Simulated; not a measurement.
Timings for CH7FOSi2: LDA, CCSD(T) and more

CH7FOSi2 (SMILES C[Si](O)(F)[SiH3]) has 12 atoms, and is taken here as neutral and with spin multiplicity 1. A run at the CCSD(T)/def2-TZVPP level (275 basis functions) finished in 3.8 min, on 4 threads of an Arm Neoverse V1. Every run below took under five minutes.

Neighbour distances include: Si–Si 2.34 Å, Si–F 1.61 Å, Si–O 1.64 Å, Si–C 1.86 Å. Single points, run with an electronic-structure code. Hardware for each run: 4 threads of an Arm Neoverse V1.

Method      Basis                        Energy (hartree)  Correlation energy (hartree)  HOMO–LUMO gap (eV)  Dipole (D)  Wall time  Notes
LDA         def2-TZVPP (275 functions)   −792.71003        –                             6.05                –           1.4 s
revPBE-D4   def2-TZVPP (275 functions)   −796.43944        –                             6.17                –           2.2 s
B97M-V      def2-TZVPP (275 functions)   −796.40908        –                             6.59                –           11 s
r²SCAN-D4   def2-TZVPP (275 functions)   −796.46063        –                             6.73                2.11        5.5 s      also forces
HSE06-D4    def2-TZVPP (275 functions)   −796.12500        –                             7.45                –           4.0 s
PBE0-D4     def2-TZVPP (275 functions)   −796.14903        –                             8.22                –           3.6 s
r²SCANh-D4  def2-TZVPP (275 functions)   −796.44667        –                             7.48                –           6.0 s
B2PLYP      def2-TZVPP (275 functions)   −796.23203        –                             –                   –           6.5 s      13 frozen orbitals
MP2         aug-cc-pVTZ (399 functions)  −796.70466        −1.11807                      –                   –           49 s       no frozen orbitals; scalar-relativistic; also forces
RPA@PBE     def2-TZVPP (275 functions)   −795.80592        −1.51028                      –                   –           6.0 s      13 frozen orbitals
CCSD(T)     def2-TZVPP (275 functions)   −795.35627        −0.99305                      –                   –           3.8 min    13 frozen orbitals

With matching settings and hardware, B2PLYP/def2-TZVPP took about 4.5 times as long as LDA/def2-TZVPP, RPA@PBE/def2-TZVPP about 4.1 times and CCSD(T)/def2-TZVPP about 160 times. No ratio to LDA/def2-TZVPP is drawn for r²SCAN-D4/def2-TZVPP or MP2/aug-cc-pVTZ, since the runs differ in settings.

The CCSD(T)/def2-TZVPP run was launched with:
    dft run in.yaml --threads 4 --pin off --events-out ev --progress --plain --max-ram 10444MiB

Times are wall-clock times, each measured once on a host shared with other jobs, which makes it rough. The times of the program are those of a development build of December 2026. Unless noted, its times include a search for a lower state from other starts. The results hold for the settings shown, and need not be converged.
